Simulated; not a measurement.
# How long does CCSD(T) take for C2H4AlO?

C2H4AlO has 8 atoms, and is taken here with a charge of −1 and with spin multiplicity 1. A run at the CCSD(T)/def2-TZVPPD level (230 basis functions) needed 1.7 min, on 2 threads of an Arm Neoverse V2. Every run below took under five minutes.

Neighbour distances include: Al–C 1.87 Å, C–O 1.24 Å, C–C 1.41 Å, Al–H 1.61 to 1.63 Å. Single points, computed with an electronic-structure code. Settings: def2-TZVPPD (230 functions). Hardware for each run: 2 threads of an Arm Neoverse V2.
- PBE-D4: 2.5 s; energy −396.03999 hartree
- r²SCAN-D4: 5.5 s; energy −396.24215 hartree
- B3LYP-D4: 3.6 s; energy −396.39455 hartree
- PBE0-D4: 3.3 s; energy −396.06207 hartree, HOMO–LUMO gap 4.10 eV
- ωB97M-V: 11 s; energy −396.27281 hartree
- CCSD(T) (8 frozen orbitals): 1.7 min; energy −395.61131 hartree, correlation energy −0.71426 hartree

With matching settings and hardware, r²SCAN-D4 took about 2.2 times as long as PBE-D4, ωB97M-V about 4.4 times and CCSD(T) about 40 times.

The CCSD(T) run was launched with `dft run in.yaml --threads 2 --pin off --events-out ev --progress --plain --max-ram 4352MiB`.

Each time is the wall time of a single run on a shared host, where other jobs can slow it. The times of the program are those of a development build of December 2026. Unless noted, its times include a search for a lower state from other starts. Results belong to these settings; their convergence is not shown here.
